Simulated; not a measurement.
CH4GeOSe: results and run times by method

CH4GeOSe (SMILES C1[O][GeH2][Se]1) has 8 atoms, and is taken here as neutral and with spin multiplicity 1. A run at the CCSD(T)/def2-TZVPP level (214 basis functions) took 2.0 min, on 4 threads of an Arm Neoverse V2. Every run below took under five minutes.

Neighbour distances include: Ge–Se 2.34 Å, C–Se 2.01 Å, Ge–O 1.80 Å, C–O 1.40 Å. Single points, run with an electronic-structure code. Each run used 4 threads of an Arm Neoverse V2.

Method     Basis                       Energy (hartree)  Correlation energy (hartree)  HOMO–LUMO gap (eV)  Dipole (D)  Wall time  Notes
PBE-D4     def2-TZVPP (214 functions)  −4593.54996       –                             3.63                0.64        1.9 s      also forces
r²SCAN-D4  def2-TZVPP (214 functions)  −4594.27240       –                             4.08                0.70        4.2 s      also forces
B3LYP-D4   def2-TZVPP (214 functions)  −4594.44375       –                             5.17                0.69        3.8 s      also forces
PBE0-D4    def2-TZVPP (214 functions)  −4593.68396       –                             5.65                –           2.4 s
ωB97X-V    def2-TZVPP (214 functions)  −4593.90346       –                             10.00               –           7.0 s
B2PLYP     def2-TZVPP (214 functions)  −4593.51839       –                             –                   –           4.5 s      20 frozen orbitals
MP2        def2-QZVPP (412 functions)  −4591.94388       −1.52177                      –                   –           17 s       20 frozen orbitals
CCSD(T)    def2-TZVPP (214 functions)  −4591.30688       −0.97938                      –                   –           2.0 min    20 frozen orbitals

At the same numerical settings on the same kind of machine, r²SCAN-D4/def2-TZVPP took about 2.1 times as long as PBE-D4/def2-TZVPP, and B3LYP-D4/def2-TZVPP about 2.0 times. No ratio to PBE-D4/def2-TZVPP is drawn for the other higher levels, since the runs differ in settings.

The CCSD(T)/def2-TZVPP run was launched with:
    dft run in.yaml --threads 4 --pin off --events-out ev --progress --plain --max-ram 10444MiB

Times are wall-clock times, each measured once on a host shared with other jobs, which makes it rough. The times of the program are those of a development build of December 2026. Unless noted, its times include a search for a lower state from other starts. The results hold for the settings shown, and need not be converged.
